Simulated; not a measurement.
# NaSiNH2: results and run times by method

NaSiNH2 has 5 atoms, and is taken here as neutral and with spin multiplicity 1. A run at the CCSD(T)/def2-TZVPP level (133 basis functions) needed 11 s, on 2 threads of an Arm Neoverse V2. Every run below took under a minute.

Neighbour distances include: Na–Si 2.72 Å, Si–N 1.67 Å, Na–N 2.17 Å, Si–H 1.54 Å. Single points, computed with an electronic-structure code. Settings: def2-TZVPP (133 functions). Hardware for each run: 2 threads of an Arm Neoverse V2.

| Method | Energy (hartree) | Correlation energy (hartree) | HOMO–LUMO gap (eV) | Wall time | Notes |
| --- | --- | --- | --- | --- | --- |
| PBE-D4 | −507.43723 | – | – | 1.2 s |  |
| r²SCAN-D4 | −507.67655 | – | – | 2.5 s |  |
| B3LYP-D4 | −507.80648 | – | – | 1.6 s |  |
| PBE0-D4 | −507.47574 | – | 3.79 | 1.5 s |  |
| ωB97M-V | −507.70974 | – | – | 6.5 s |  |
| CCSD(T) | −506.96087 | −0.54372 | – | 11 s | 7 frozen orbitals |

On like hardware and at like settings, r²SCAN-D4 took about 2.1 times as long as PBE-D4, ωB97M-V about 5.4 times and CCSD(T) about 8.8 times.

The CCSD(T) run was launched with `dft run in.yaml --threads 2 --pin off --events-out ev --progress --plain --max-ram 4352MiB`.

Times are wall-clock times, each measured once on a shared host, where other jobs can slow it. The program was a development build of December 2026, and later builds may differ in speed. Unless noted, its times include a search for a lower state from other starts. The results hold for the settings shown, and need not be converged.
